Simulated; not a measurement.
# The cost of calculations on GeNH2

GeNH2 has 4 atoms, and is taken here with a charge of +1 and with spin multiplicity 3, which need not be its ground state. A run at the CCSDT(Q)/cc-pVDZ level (51 basis functions) took 12 s, on 1 thread of an Intel Xeon 6975P-C (Granite Rapids).

Neighbour distances: Ge–N 1.71 Å, Ge–H 1.58 Å, N–H 1.01 Å. Single points, run with an electronic-structure code. Settings: unrestricted.

| Method | Basis | Energy (hartree) | Correlation energy (hartree) | Wall time | Hardware | Notes |
| --- | --- | --- | --- | --- | --- | --- |
| PBE | cc-pVDZ (51 functions) | −2132.11085 | – | 1.8 s | 1 thread, Intel Xeon 6975P-C (Granite Rapids) |  |
| B97M-V | cc-pVDZ (51 functions) | −2132.09260 | – | 5.5 s | 1 thread, Intel Xeon 6975P-C (Granite Rapids) |  |
| r²SCAN | cc-pVDZ (51 functions) | −2132.45164 | – | 3.2 s | 1 thread, Intel Xeon 6975P-C (Granite Rapids) |  |
| HF | cc-pVDZ (51 functions) | −2130.57615 | – | 1.0 s | 1 thread, Intel Xeon 6975P-C (Granite Rapids) |  |
| B3LYP | cc-pVDZ (51 functions) | −2132.54032 | – | 2.2 s | 1 thread, Intel Xeon 6975P-C (Granite Rapids) |  |
| HSE06 | cc-pVDZ (51 functions) | −2132.16483 | – | 2.6 s | 1 thread, Intel Xeon 6975P-C (Granite Rapids) |  |
| PBE0 | cc-pVDZ (51 functions) | −2132.16669 | – | 2.3 s | 1 thread, Intel Xeon 6975P-C (Granite Rapids) |  |
| B2PLYP | cc-pVDZ (51 functions) | −2132.02272 | – | 3.8 s | 1 thread, Intel Xeon 6975P-C (Granite Rapids) | 15 frozen orbitals |
| MP2 | cc-pVDZ (51 functions) | −2130.78131 | −0.20516 | 1.3 s | 1 thread, Intel Xeon 6975P-C (Granite Rapids) | 10 frozen orbitals |
| RPA@PBE | cc-pVDZ (51 functions) | −2130.90652 | −0.36206 | 3.1 s | 1 thread, Intel Xeon 6975P-C (Granite Rapids) | 15 frozen orbitals |
| BCCD | cc-pVDZ (51 functions) | −2130.81155 | −0.23540 | 4.8 s | 1 thread, Intel Xeon 6975P-C (Granite Rapids) | 10 frozen orbitals |
| CCSD(T) | cc-pVDZ (51 functions) | −2130.80096 | −0.22481 | 3.5 s | 1 thread, Intel Xeon 6975P-C (Granite Rapids) | 15 frozen orbitals |
| CCSD(T) | cc-pVTZ (101 functions) | −2130.94275 | −0.27388 | 21 s | 1 × NVIDIA H100 + 2 threads, AMD EPYC 7R13 (Zen 3) | 15 frozen orbitals; also forces |
| CCSDT(Q) | cc-pVDZ (51 functions) | −2130.80265 | −0.22650 | 12 s | 1 thread, Intel Xeon 6975P-C (Granite Rapids) | 15 frozen orbitals |

No ratio to PBE/cc-pVDZ is drawn for the higher levels, because of different hardware or settings or searches for a lower state. CCSDT(Q)/cc-pVDZ lies 1.69 millihartree below CCSD(T)/cc-pVDZ.

The CCSDT(Q)/cc-pVDZ run was launched with `dft run in.yaml --threads 1 --pin off --events-out ev --progress --plain --max-ram 2393MiB`.

Times are wall-clock times, each measured once on a shared host, where other jobs can slow it. Other jobs may have used the GPU too. The program was a development build of December 2026, and later builds may differ in speed. Unless noted, its times include a search for a lower state from other starts. Results belong to these settings; their convergence is not shown here.
